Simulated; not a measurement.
# The cost of calculations on CaZr2N2

The system is a crystal of composition CaZr2N2. A run at the r²SCAN level (5 atoms, 12×12×12 k mesh) needed 40 s, on 1 thread of an Intel Xeon 6975P-C (Granite Rapids). Every run below took under a minute.

Starting cell: 5 atoms, space group C2/m, edges of 5.312, 5.312 and 4.222 Å, angles of 107.4°, 107.4° and 42°, 15.10 Å³ per atom. Relaxation of cell and atoms, run with an electronic-structure code. Settings: plane waves to 420 eV with PAW; a 3×3×3 k mesh; no spin polarisation. PBE took 15 s on 1 thread of an Intel Xeon 6975P-C (Granite Rapids). Result: relaxed volume 16.59 Å³/atom, no gap.

Another cell: 5 atoms, space group Immm, edges of 5.969 Å, angles of 146.3°, 135.3° and 57.1°, 16.47 Å³ per atom. Single point with forces and stress, computed with an electronic-structure code. Settings: plane waves to 500 eV with PAW; a 12×12×12 k mesh; no spin polarisation. r²SCAN took 40 s on 1 thread of an Intel Xeon 6975P-C (Granite Rapids). Result: no gap, pressure −1.0 GPa, largest force 0.093 eV/Å.

The r²SCAN run was launched with `dft run input.yaml --threads 1 --pin off --max-ram 2560MiB --backend cpu --events-out ev --progress --plain --runs-dir out`.

Each time is the wall time of a single run on a host shared with other jobs, which makes it rough. The times of the program are those of a development build of December 2026. The 3×3×3 mesh is coarse, and a denser one would cost more. The results hold for the settings shown, and need not be converged.
